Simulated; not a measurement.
# C4H10N2 at 11 levels of theory: results, times and hardware

C4H10N2 (SMILES CN=C(C)NC) has 16 atoms, and is taken here as neutral and with spin multiplicity 1. A run at the CCSD(T)/def2-TZVPP level (326 basis functions) needed 5.8 min, on 4 threads of an AMD EPYC 9R45 (Zen 5). Every run below took under ten minutes.

Neighbour distances: C–N 1.27 to 1.44 Å, C–C 1.50 Å, N–H 1.00 Å, C–H 1.09 to 1.10 Å. Single points, computed with an electronic-structure code. Each one ran with 4 threads of an AMD EPYC 9R45 (Zen 5).

| Method | Basis | Energy (hartree) | Correlation energy (hartree) | HOMO–LUMO gap (eV) | Dipole (D) | Wall time | Notes |
| --- | --- | --- | --- | --- | --- | --- | --- |
| LDA | def2-TZVPP (326 functions) | −265.65968 | – | 4.99 | – | 0.75 s |  |
| BLYP-D4 | def2-TZVPP (326 functions) | −267.94307 | – | 5.00 | – | 1.1 s |  |
| B97M-V | def2-TZVPP (326 functions) | −268.02641 | – | 5.61 | – | 3.6 s |  |
| r²SCAN-D4 | def2-TZVPP (326 functions) | −267.88321 | – | 5.49 | 2.48 | 2.1 s | also forces |
| HSE06-D4 | def2-TZVPP (326 functions) | −267.71241 | – | 6.41 | – | 1.7 s |  |
| PBE0-D4 | def2-TZVPP (326 functions) | −267.72865 | – | 7.18 | – | 1.4 s |  |
| r²SCAN0-D4 | def2-TZVPP (326 functions) | −267.85377 | – | 7.58 | – | 2.2 s |  |
| B2PLYP | def2-TZVPP (326 functions) | −267.80286 | – | – | – | 3.1 s | 6 frozen orbitals |
| MP2 | def2-QZVPP (642 functions) | −267.46580 | −1.17408 | – | – | 16 s | 6 frozen orbitals |
| RPA@PBE | def2-TZVPP (326 functions) | −268.01765 | −1.80095 | – | – | 3.0 s | 6 frozen orbitals |
| CCSD(T) | def2-TZVPP (326 functions) | −267.47689 | −1.19797 | – | – | 5.8 min | 6 frozen orbitals |

With matching settings and hardware, B2PLYP/def2-TZVPP took about 2.7 times as long as BLYP-D4/def2-TZVPP, RPA@PBE/def2-TZVPP about 2.7 times and CCSD(T)/def2-TZVPP about 300 times. No ratio to BLYP-D4/def2-TZVPP is drawn for r²SCAN-D4/def2-TZVPP or MP2/def2-QZVPP, since the runs differ in settings.

The CCSD(T)/def2-TZVPP run was launched with `dft run in.yaml --threads 4 --pin off --events-out ev --progress --plain --max-ram 11315MiB`.

Each time is the wall time of a single run on a shared host, where other jobs can slow it. The times of the program are those of a development build of December 2026. Unless noted, its times include a search for a lower state from other starts. The results hold for the settings shown, and need not be converged.
